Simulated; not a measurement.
# The cost of calculations on C3H4BF3O

C3H4BF3O (SMILES CC1(F)OC1B(F)F) has 12 atoms, and is taken here as neutral and with spin multiplicity 1. A run at the CCSD(T)/def2-SVP level (132 basis functions) finished in 14 s, on 4 threads of an Intel Xeon Platinum 8488C (Sapphire Rapids).

Neighbour distances include: C–F 1.37 Å, C–O 1.37 to 1.46 Å, B–F 1.31 to 1.32 Å, C–C 1.48 to 1.50 Å. Single points, computed with an electronic-structure code. Each one ran with 4 threads of an Intel Xeon Platinum 8488C (Sapphire Rapids).

| Method | Basis | Energy (hartree) | Correlation energy (hartree) | Wall time | Notes |
| --- | --- | --- | --- | --- | --- |
| MP2 | def2-TZVPP (304 functions) | −515.67120 | −1.55831 | 4.5 s | 8 frozen orbitals |
| CCSD(T) | def2-SVP (132 functions) | −514.77283 | −1.28477 | 14 s | 8 frozen orbitals |

No cost ratio is given, since the runs differ in settings.

Another geometry was used too. Neighbour distances include: C–F 1.36 Å, C–O 1.36 to 1.43 Å, B–F 1.31 to 1.32 Å, C–C 1.49 to 1.50 Å. Single point, run with an electronic-structure code. Settings: def2-SVP (132 functions); no search from other starts. r²SCAN-D4 took 0.91 s on 4 threads of an Intel Xeon Platinum 8488C (Sapphire Rapids). Result: energy −515.78481 hartree.

The CCSD(T)/def2-SVP run was launched with `dft run input.yaml --threads 4 --pin off --max-ram 7830MiB --events-out events.jsonl --progress --plain --runs-dir runs`.

Each time is the wall time of a single run on a host shared with other jobs, which makes it rough. The program was a development build of December 2026, and later builds may differ in speed. Unless noted, its times include a search for a lower state from other starts. The results hold for the settings shown, and need not be converged.
